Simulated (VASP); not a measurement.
What PBEsol and r²SCAN cost for In6B4As4Se6

The system is an interface cell of composition In6B4As4Se6. A run at the r²SCAN+rVV10 level (20 atoms, 6×6×1 k mesh) finished in 4.3 h in VASP, with 1 MPI rank on an Intel Xeon.

Cell: 20 atoms, edges of 6.867, 6.867 and 23.560 Å, angles of 90°, 90° and 120°. Single point with forces and stress, computed with VASP 6.6.1. Settings: plane waves to 420 eV with PAW (As, B, In_d, Se); a 6×6×1 k mesh; no spin polarisation. PBEsol-D4 took 59 min with 1 MPI rank on an Intel Xeon. Result: gap 0.73 eV, largest force 0.019 eV/Å.

Another structure of this composition: 20 atoms, edges of 6.832, 6.832 and 23.560 Å, angles of 90°, 90° and 120°. Single point with forces and stress, run with VASP 6.6.1. Settings: plane waves to 460 eV with PAW (As, B, In_d, Se); a 6×6×1 k mesh; no spin polarisation. r²SCAN+rVV10 took 4.3 h with 1 MPI rank on an Intel Xeon. Result: gap 0.98 eV, largest force 0.031 eV/Å.

The time of r²SCAN+rVV10 includes a first step with PBE, which took 57 min.

Each step of the r²SCAN+rVV10 run was launched with:
    mpirun -np 1 vasp_std > vasp.out

Times are wall-clock times, each measured once on a host shared with other jobs, which makes it rough. Gaps lie between the cell's highest filled and lowest empty level on the k mesh. The results hold for the settings shown, and need not be converged.
